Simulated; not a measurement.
# Zr4P4: results and run times by method

Zr4P4 has 8 atoms, and is taken here as neutral and with spin multiplicity 1. A run at the MP2/def2-TZVP level (308 basis functions) took 25 s, on 4 threads of an Arm Neoverse V2, building on an earlier run. Every run below took under five minutes.

Neighbour distances: Zr–Zr 2.81 to 3.40 Å, Zr–P 2.47 to 2.65 Å, P–P 2.38 Å. Single points, computed with an electronic-structure code. Settings: no search from other starts. Each one ran with 4 threads of an Arm Neoverse V2.

| Method | Basis | Energy (hartree) | Correlation energy (hartree) | HOMO–LUMO gap (eV) | Dipole (D) | Wall time | Notes |
| --- | --- | --- | --- | --- | --- | --- | --- |
| PBE-D4 | def2-TZVP (308 functions) | −1553.35123 | – | 0.81 | 3.67 | 13 s | core potential; started from an earlier run; also forces |
| B97M-V | def2-TZVP (308 functions) | −1553.55258 | – | 0.81 | – | 42 s | core potential; started from an earlier run |
| r²SCAN-D4 | def2-TZVP (308 functions) | −1553.85389 | – | 0.95 | – | 30 s | core potential; started from an earlier run |
| HF | STO-3G (144 functions) | −15360.83502 | – | 6.70 | – | 7.5 s |  |
| PBE0-D4 | def2-TZVP (308 functions) | −1553.31185 | – | 2.08 | – | 27 s | core potential; started from an earlier run |
| ωB97X-V | def2-TZVP (308 functions) | −1553.40227 | – | 5.43 | – | 81 s | core potential; started from an earlier run |
| MP2 | def2-TZVP (308 functions) | −1551.19991 | −2.11341 | – | – | 25 s | 20 frozen orbitals; core potential; started from an earlier run |

No ratio to PBE-D4/def2-TZVP is drawn for the higher levels, since the runs differ in settings.

The MP2/def2-TZVP run was launched with `dft run in.yaml --threads 4 --pin off --events-out ev --progress --plain --max-ram 6963MiB`.

Each time is the wall time of a single run on a shared host, where other jobs can slow it. The program was a development build of December 2026, and later builds may differ in speed. The results hold for the settings shown, and need not be converged.
